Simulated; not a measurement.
# The cost of calculations on GeH4OCl

GeH4OCl (SMILES [OH2+][GeH2][Cl]) has 7 atoms, and is taken here with a charge of +1 and with spin multiplicity 1. A run at the CCSD(T)/def2-TZVPP level (177 basis functions) took 55 s, on 2 threads of an Arm Neoverse V1. Every run below took under a minute.

Neighbour distances: Ge–Cl 2.09 Å, Ge–O 1.99 Å, Ge–H 1.52 Å, O–H 0.97 Å. Single points, computed with an electronic-structure code. Settings: def2-TZVPP (177 functions). Hardware for each run: 2 threads of an Arm Neoverse V1.
- PBE-D4: 1.9 s; energy −2614.06583 hartree
- r²SCAN-D4: 4.1 s; energy −2614.57454 hartree
- B3LYP-D4: 2.8 s; energy −2614.72099 hartree
- PBE0-D4: 2.7 s; energy −2614.15987 hartree, HOMO–LUMO gap 7.69 eV
- ωB97M-V: 9.0 s; energy −2614.48125 hartree
- CCSD(T) (15 frozen orbitals): 55 s; energy −2612.64053 hartree, correlation energy −0.73461 hartree

On like hardware and at like settings, r²SCAN-D4 took about 2.1 times as long as PBE-D4, ωB97M-V about 4.7 times and CCSD(T) about 29 times.

The CCSD(T) run was launched with `dft run in.yaml --threads 2 --pin off --events-out ev --progress --plain --max-ram 4352MiB`.

Times are wall-clock times, each measured once on a shared host, where other jobs can slow it. The times of the program are those of a development build of December 2026. Unless noted, its times include a search for a lower state from other starts. The results hold for the settings shown, and need not be converged.
